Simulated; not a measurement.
# AlSi6 at 9 levels of theory: results, times and hardware

AlSi6 has 7 atoms, and is taken here as neutral and with spin multiplicity 2. A run at the CCSD(T)/def2-SVP level (126 basis functions) took 55 s, on 4 threads of an Intel Xeon at 2.5 GHz, building on an earlier run.

Neighbour distances: Si–Si 2.27 to 2.51 Å, Al–Si 2.38 to 2.68 Å. Single points, run with an electronic-structure code. Settings: unrestricted; no search from other starts. Each run used 4 threads of an Intel Xeon at 2.5 GHz.

| Method | Basis | Energy (hartree) | Correlation energy (hartree) | Dipole (D) | Wall time | Notes |
| --- | --- | --- | --- | --- | --- | --- |
| PBE-D4 | def2-TZVP (259 functions) | −1978.40710 | – | 1.06 | 21 s | started from an earlier run; also forces |
| revPBE-D4 | def2-TZVP (259 functions) | −1979.02427 | – | – | 20 s | started from an earlier run |
| r²SCAN-D4 | def2-TZVP (259 functions) | −1979.19823 | – | – | 41 s | started from an earlier run |
| HF | STO-3G (63 functions) | −1952.32868 | – | – | 5.5 s |  |
| PBE0-D4 | def2-TZVP (259 functions) | −1978.55325 | – | – | 57 s | started from an earlier run |
| r²SCANh-D4 | def2-TZVP (259 functions) | −1979.17950 | – | – | 74 s | started from an earlier run |
| ωB97X-V | def2-TZVP (259 functions) | −1978.98410 | – | – | 2.0 min | started from an earlier run |
| MP2 | def2-TZVP (259 functions) | −1976.12484 | −0.72206 | – | 62 s | 35 frozen orbitals; started from an earlier run |
| CCSD(T) | def2-SVP (126 functions) | −1975.40744 | −0.68908 | – | 55 s | 35 frozen orbitals; started from an earlier run |

No ratio to PBE-D4/def2-TZVP is drawn for the higher levels, since the runs differ in settings. ⟨S²⟩ of the unrestricted determinant reaches 1.68, against 0.75 for a pure spin state.

The CCSD(T)/def2-SVP run was launched with `dft run in.yaml --threads 4 --pin off --events-out ev --progress --plain --max-ram 4787MiB`.

Each time is the wall time of a single run on a shared host, where other jobs can slow it. The program was a development build of December 2026, and later builds may differ in speed. The results hold for the settings shown, and need not be converged.
